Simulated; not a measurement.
# The cost of calculations on CH4ClGeLi

CH4ClGeLi has 8 atoms, and is taken here as neutral and with spin multiplicity 1. A run at the CCSD(T)/def2-TZVP level (154 basis functions) finished in 38 s, on 2 threads of an Intel Xeon at 2.7 GHz. Every run below took under a minute.

Neighbour distances include: Ge–Cl 2.51 Å, Ge–C 2.00 Å, Li–Ge 2.46 Å, Li–Cl 2.16 Å. Single points, computed with an electronic-structure code. Each one ran with 2 threads of an Intel Xeon at 2.7 GHz.

| Method | Basis | Energy (hartree) | Correlation energy (hartree) | HOMO–LUMO gap (eV) | Dipole (D) | Wall time | Notes |
| --- | --- | --- | --- | --- | --- | --- | --- |
| PBE0 | def2-TZVPD (190 functions) | −2584.85434 | – | 4.85 | 4.61 | 5.7 s | also forces |
| CCSD(T) | def2-TZVP (154 functions) | −2583.32628 | −0.71684 | – | – | 38 s | 15 frozen orbitals |

No ratio is drawn from the two times, since the runs differ in settings.

Another geometry was used too. Neighbour distances include: Ge–Cl 2.45 Å, Ge–C 2.01 Å, Li–Ge 2.52 Å, Li–Cl 2.10 Å. Single point, run with an electronic-structure code. Settings: def2-SVP (93 functions); no search from other starts. r²SCAN-D4 took 2.4 s on 2 threads of an Intel Xeon at 2.7 GHz. Result: energy −2584.80188 hartree.

The CCSD(T)/def2-TZVP run was launched with `dft run input.yaml --threads 2 --pin off --max-ram 4350MiB --events-out events.jsonl --progress --plain --runs-dir runs`.

Each time is the wall time of a single run on a shared host, where other jobs can slow it. The program was a development build of December 2026, and later builds may differ in speed. Unless noted, its times include a search for a lower state from other starts. Results belong to these settings; their convergence is not shown here.
